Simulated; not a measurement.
# Pt2Sn3: results and run times by method

Pt2Sn3 has 5 atoms, and is taken here with a charge of +1 and with spin multiplicity 2. A run at the RPA@PBE/def2-TZVP level (230 basis functions) finished in 31 s, on 4 threads of an Arm Neoverse V1, building on an earlier run. Every run below took under five minutes.

Neighbour distances: Pt–Pt 2.68 Å, Pt–Sn 2.66 to 3.30 Å, Sn–Sn 2.91 Å. Single points, run with an electronic-structure code. Settings: def2-TZVP (230 functions); unrestricted; no search from other starts; core potential; started from an earlier run. Hardware for each run: 4 threads of an Arm Neoverse V1.

| Method | Energy (hartree) | Correlation energy (hartree) | Wall time | Notes |
| --- | --- | --- | --- | --- |
| PBE-D4 | −881.69278 | – | 12 s | also forces |
| r²SCAN-D4 | −881.91723 | – | 68 s |  |
| PBE0-D4 | −881.56827 | – | 87 s |  |
| r²SCAN0-D4 | −881.67674 | – | 74 s |  |
| r²SCANh-D4 | −881.81979 | – | 2.6 min |  |
| MP2 | −878.67171 | −1.87656 | 33 s | 12 frozen orbitals |
| RPA@PBE | −879.09875 | −2.41929 | 31 s | 12 frozen orbitals |

No ratio to PBE-D4 is drawn for the higher levels, since the runs differ in settings. ⟨S²⟩ of the unrestricted determinant reaches 1.85, against 0.75 for a pure spin state.

The RPA@PBE run was launched with `dft run in.yaml --threads 4 --pin off --events-out ev --progress --plain --max-ram 4787MiB`.

Times are wall-clock times, each measured once on a host shared with other jobs, which makes it rough. The program was a development build of December 2026, and later builds may differ in speed. Results belong to these settings; their convergence is not shown here.
